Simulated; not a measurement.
# The cost of calculations on C4H9BrOSi

C4H9BrOSi (SMILES CC1(Br)CO[SiH2]C1) has 16 atoms, and is taken here as neutral and with spin multiplicity 1. A run at the CCSD(T)/def2-SVP level (165 basis functions) needed 71 s, on 4 threads of an Arm Neoverse V1. Every run below took under five minutes.

Neighbour distances include: C–Br 1.99 Å, Si–O 1.69 Å, Si–C 1.89 Å, C–O 1.40 Å. Single points, run with an electronic-structure code. Each one ran with 4 threads of an Arm Neoverse V1.
- MP2 (def2-TZVPP, 371 functions; 19 frozen orbitals): 14 s; energy −3094.38557 hartree, correlation energy −1.32063 hartree
- CCSD(T) (def2-SVP, 165 functions; 19 frozen orbitals): 71 s; energy −3093.55047 hartree, correlation energy −1.17059 hartree

No ratio is drawn from the two times, since the runs differ in settings.

Another geometry was used too. Neighbour distances include: C–Br 1.99 Å, Si–O 1.64 Å, Si–C 1.91 Å, C–O 1.40 Å. Single point, computed with an electronic-structure code. Settings: def2-SVP (165 functions); no search from other starts. r²SCAN-D4 took 3.0 s on 4 threads of an Arm Neoverse V1. Result: energy −3096.00891 hartree.

The CCSD(T)/def2-SVP run was launched with `dft run input.yaml --threads 4 --pin off --max-ram 7830MiB --events-out events.jsonl --progress --plain --runs-dir runs`.

Each time is the wall time of a single run on a host shared with other jobs, which makes it rough. The times of the program are those of a development build of December 2026. Unless noted, its times include a search for a lower state from other starts. Results belong to these settings; their convergence is not shown here.
